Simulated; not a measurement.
# What r²SCAN and CCSD(T) cost for C4H12AlNO

C4H12AlNO (SMILES C=C(C)[O][AlH-]([CH3])[NH3+]) has 19 atoms, and is taken here as neutral and with spin multiplicity 1. A run at the CCSD(T)/def2-SVP level (162 basis functions) took 59 s, on 4 threads of an Arm Neoverse V1. Every run below took under five minutes.

Neighbour distances include: Al–O 1.77 Å, Al–N 2.06 Å, Al–C 1.97 Å, C–O 1.34 Å. Single points, run with an electronic-structure code. Hardware for each run: 4 threads of an Arm Neoverse V1.
- MP2 (def2-TZVPP, 396 functions; 11 frozen orbitals): 14 s; energy −531.12106 hartree, correlation energy −1.23259 hartree
- CCSD(T) (def2-SVP, 162 functions; 11 frozen orbitals): 59 s; energy −530.57771 hartree, correlation energy −1.10393 hartree

No cost ratio is given, since the runs differ in settings.

Another geometry was used too. Neighbour distances include: Al–O 1.67 Å, Al–N 2.10 Å, Al–C 2.00 Å, C–O 1.34 Å. Single point, run with an electronic-structure code. Settings: def2-SVP (162 functions); no search from other starts. r²SCAN-D4 took 2.4 s on 4 threads of an Arm Neoverse V1. Result: energy −531.63384 hartree.

The CCSD(T)/def2-SVP run was launched with `dft run input.yaml --threads 4 --pin off --max-ram 7830MiB --events-out events.jsonl --progress --plain --runs-dir runs`.

Each time is the wall time of a single run on a host shared with other jobs, which makes it rough. The times of the program are those of a development build of December 2026. Unless noted, its times include a search for a lower state from other starts. Results belong to these settings; their convergence is not shown here.
